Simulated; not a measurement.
# The cost of calculations on YMn2Si2

The system is a crystal of composition YMn2Si2. A run at the r²SCAN level (5 atoms, 12×12×12 k mesh) needed 2.4 min, on 1 thread of a virtual AMD Turin (Zen 5). Every run below took under five minutes.

Cell: 5 atoms, space group I4/mmm, edges of 5.919 Å, angles of 141.3°, 141.3° and 55.9°, 16.10 Å³ per atom. Single points with forces, stress and populations, computed with an electronic-structure code. Settings: a 12×12×12 k mesh; spin-polarised.
- PBE (plane waves to 420 eV with PAW): 94 s on 1 thread of an Arm Neoverse V1; no gap, pressure −2.8 GPa, largest force 0.524 eV/Å, net moment 3.58 μB
- PBEsol (plane waves to 420 eV with PAW): 82 s on 1 thread of an Arm Neoverse V2; no gap, pressure −7.3 GPa, largest force 0.332 eV/Å, net moment 3.54 μB
- r²SCAN (plane waves to 500 eV with PAW): 2.4 min on 1 thread of a virtual AMD Turin (Zen 5); no gap, pressure −1.8 GPa, largest force 0.809 eV/Å, net moment 4.24 μB

No ratio to PBE is drawn for r²SCAN, since the runs differ in hardware and settings.

The r²SCAN run was launched with `dft run input.yaml --threads 1 --pin off --max-ram 2560MiB --backend cpu --events-out ev --progress --plain --runs-dir out`.

Each time is the wall time of a single run on a shared host, where other jobs can slow it. The times of the program are those of a development build of December 2026. With spin, its times can include a search for a lower state. Some runs may not have reached the lowest state. The results hold for the settings shown, and need not be converged.
